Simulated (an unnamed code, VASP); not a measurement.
# Y2B at 2 levels of theory: results, times and hardware

The system is a crystal of composition Y2B. A run at the r²SCAN level (3 atoms, 11×11×11 k mesh) needed 9.7 min in VASP, with 1 MPI rank on an Intel Xeon Platinum 8259CL (Cascade Lake).

Starting cell: 3 atoms, space group R-3m, edges of 5.998 Å, angles of 35.5°, 21.71 Å³ per atom. Relaxation of cell and atoms, computed with the unnamed code. Settings: plane waves to 420 eV with PAW; a 12×12×12 k mesh; no spin polarisation; PBEsol. Result: relaxed volume 24.23 Å³/atom, no gap.

Another cell: 3 atoms, space group R-3m, edges of 3.597, 3.597 and 6.295 Å, angles of 106.6°, 106.6° and 60°, 22.20 Å³ per atom. Single point with forces, stress and fields on a grid, computed with VASP 6.6.1. Settings: plane waves to 520 eV with PAW (B, Y_sv); an 11×11×11 k mesh; no spin polarisation. r²SCAN took 9.7 min with 1 MPI rank on an Intel Xeon Platinum 8259CL (Cascade Lake). Result: no gap, pressure 12.6 GPa, largest force 1.172 eV/Å.

The forces show that the atoms are well away from equilibrium. The time of r²SCAN includes a first step with PBE, which took 2.3 min.

Each step of the r²SCAN run was launched with `mpirun -np 1 vasp_std > vasp.out`.

Each time is the wall time of a single run on a shared host, where other jobs can slow it. The unnamed code was a development build of December 2026. The results hold for the settings shown, and need not be converged.
